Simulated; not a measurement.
# Zn36SO35 at 3 levels of theory: results, times and hardware

The system is a supercell of composition Zn36SO35. A run at the HSE06 level (72 atoms, 1×1×1 k mesh) took 3.2 min, on 8 threads of an Intel Xeon at 2.5 GHz (Skylake/Cascade Lake), building on an earlier run. Every run below took under five minutes.

Cell: 72 atoms, edges of 9.840, 9.840 and 10.588 Å, angles of 90°, 90° and 120°, 12.33 Å³ per atom. Single points with forces, run with an electronic-structure code. Settings: no spin polarisation. Each run used 8 threads of an Intel Xeon at 2.5 GHz (Skylake/Cascade Lake).
- PBE (plane waves to 420 eV with PAW (an earlier set); 2×2×2 shifted mesh; started from an earlier run; also populations and analysis of states): 95 s; gap 1.63 eV, largest force 0.042 eV/Å
- r²SCAN (plane waves to 500 eV with PAW (an earlier set); 2×2×2 shifted mesh): 2.7 min; gap 2.00 eV, largest force 0.110 eV/Å
- HSE06 (plane waves to 420 eV with PAW (an earlier set); 1×1×1 mesh; started from an earlier run; also populations and analysis of states): 3.2 min; gap 2.37 eV, largest force 0.127 eV/Å

No ratio to PBE is drawn for r²SCAN or HSE06, since the runs differ in settings.

The HSE06 run was launched with `dft run input.yaml --threads 8 --pin off --max-ram 19783MiB --backend cpu --events-out ev --progress --plain --runs-dir out`.

Each time is the wall time of a single run on a shared host, where other jobs can slow it. The program was a development build of December 2026, and later builds may differ in speed. Gaps lie between the cell's highest filled and lowest empty level on the k mesh. The 1×1×1 mesh is coarse, and a denser one would cost more. The results hold for the settings shown, and need not be converged.
